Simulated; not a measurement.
# How long does CCSD(T) take for In2SiNH2?

In2SiNH2 has 6 atoms, and is taken here with a charge of −1 and with spin multiplicity 1. A run at the CCSD(T)/def2-SVPD level (124 basis functions) took 26 s, on 2 threads of an Intel Xeon Platinum 8259CL (Cascade Lake). Every run below took under a minute.

Neighbour distances include: In–Si 2.82 Å, In–N 2.04 Å, Si–N 1.65 Å, In–H 1.89 Å. Single points, computed with an electronic-structure code. Settings: core potential. Each one ran with 2 threads of an Intel Xeon Platinum 8259CL (Cascade Lake).
- PBE0 (def2-TZVPD, 210 functions; also forces): 9.0 s; energy −725.60296 hartree, HOMO–LUMO gap 2.83 eV
- MP2 (def2-TZVPPD, 231 functions; 14 frozen orbitals): 14 s; energy −723.90746 hartree, correlation energy −0.89826 hartree
- CCSD(T) (def2-SVPD, 124 functions; 14 frozen orbitals): 26 s; energy −723.34616 hartree, correlation energy −0.51319 hartree

No ratio to PBE0/def2-TZVPD is drawn for MP2/def2-TZVPPD or CCSD(T)/def2-SVPD, since the runs differ in settings.

The CCSD(T)/def2-SVPD run was launched with `dft run input.yaml --threads 2 --pin off --max-ram 4350MiB --events-out events.jsonl --progress --plain --runs-dir runs`.

Each time is the wall time of a single run on a shared host, where other jobs can slow it. The times of the program are those of a development build of December 2026. Unless noted, its times include a search for a lower state from other starts. The results hold for the settings shown, and need not be converged.
